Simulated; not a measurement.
# Timings for NaBaHg2: PBE and r²SCAN

The system is a crystal of composition NaBaHg2. A relaxation of cell and atoms at the r²SCAN level (4 atoms, 10×10×10 k mesh) needed 84 s, on 1 thread of an Arm Neoverse V1. Every run below took under five minutes.

Starting cell: 4 atoms, space group Fm-3m, edges of 5.632 Å, angles of 60°, 31.58 Å³ per atom. Relaxations of cell and atoms, run with an electronic-structure code. Settings: a 10×10×10 k mesh; no spin polarisation.
- PBE (plane waves to 420 eV with PAW): 19 s on 1 thread of an AMD EPYC 9R45 (Zen 5); relaxed volume 32.49 Å³/atom, no gap
- r²SCAN (plane waves to 500 eV with PAW): 84 s on 1 thread of an Arm Neoverse V1; relaxed volume 31.43 Å³/atom, no gap

No cost ratio is given, since the runs differ in hardware and settings.

The r²SCAN run was launched with `dft run input.yaml --threads 1 --pin off --max-ram 2560MiB --backend cpu --events-out ev --progress --plain --runs-dir out`.

Each time is the wall time of a single run on a host shared with other jobs, which makes it rough. The program was a development build of December 2026, and later builds may differ in speed. Results belong to these settings; their convergence is not shown here.
